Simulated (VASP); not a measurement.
# Timings for CaOsO3: PBEsol and r²SCAN

The system is a crystal of composition CaOsO3. A relaxation of cell and atoms at the r²SCAN level (5 atoms, 5×5×5 k mesh) finished in 3.8 min in VASP, with 1 MPI rank on an AMD EPYC 7R13 (Zen 3). Every run below took under five minutes.

Starting cell: 5 atoms, space group Pm-3m, edges of 3.952 Å, angles of 90°, 12.35 Å³ per atom. Relaxations of cell and atoms, run with VASP 6.6.1.
- PBEsol (plane waves to 600 eV with PAW (Ca_sv, O, Os); 11×11×11 mesh; spin-polarised; also populations): 3.5 min with 1 MPI rank on an Intel Xeon; relaxed volume 11.92 Å³/atom, no gap, net moment 0.53 μB
- r²SCAN (plane waves to 660 eV with PAW (Ca_sv, O, Os); 5×5×5 mesh; no spin polarisation): 3.8 min with 1 MPI rank on an AMD EPYC 7R13 (Zen 3); relaxed volume 12.08 Å³/atom, no gap

No ratio is drawn from the two times, since the runs differ in hardware and settings. The time of r²SCAN includes a first relaxation with PBE, which took 33 s.

Each step of the r²SCAN run was launched with `mpirun -np 1 vasp_std > vasp.out`.

Times are wall-clock times, each measured once on a shared host, where other jobs can slow it. The results hold for the settings shown, and need not be converged.
